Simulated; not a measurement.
# What HF and r²SCAN cost for SnSiH2OCl

SnSiH2OCl has 6 atoms, and is taken here as neutral and with spin multiplicity 2. A run at the r²SCAN-D4/def2-SVP level (86 basis functions) finished in 3.3 s, on 2 threads of an Intel Xeon Platinum 8259CL (Cascade Lake).

Neighbour distances: Sn–Cl 2.37 Å, Sn–Si 2.76 Å, Si–O 1.51 Å, Si–H 1.47 Å. No bond of normal length joins SnSiHOCl and H, which come within 2.15 Å. Single points, run with an electronic-structure code. Settings: unrestricted. Hardware for each run: 2 threads of an Intel Xeon Platinum 8259CL (Cascade Lake).

| Method | Basis | Energy (hartree) | Wall time | Notes |
| --- | --- | --- | --- | --- |
| r²SCAN-D4 | def2-SVP (86 functions) | −1040.10059 | 3.3 s | no search from other starts; core potential |
| HF | STO-3G (52 functions) | −6778.39269 | 5.4 s |  |

No cost ratio is given, since the runs differ in settings.

The r²SCAN-D4/def2-SVP run was launched with `dft run input.yaml --threads 2 --pin off --max-ram 4350MiB --events-out events.jsonl --progress --plain --runs-dir runs`.

Each time is the wall time of a single run on a shared host, where other jobs can slow it. The times of the program are those of a development build of December 2026. Unless noted, its times include a search for a lower state from other starts. Results belong to these settings; their convergence is not shown here.
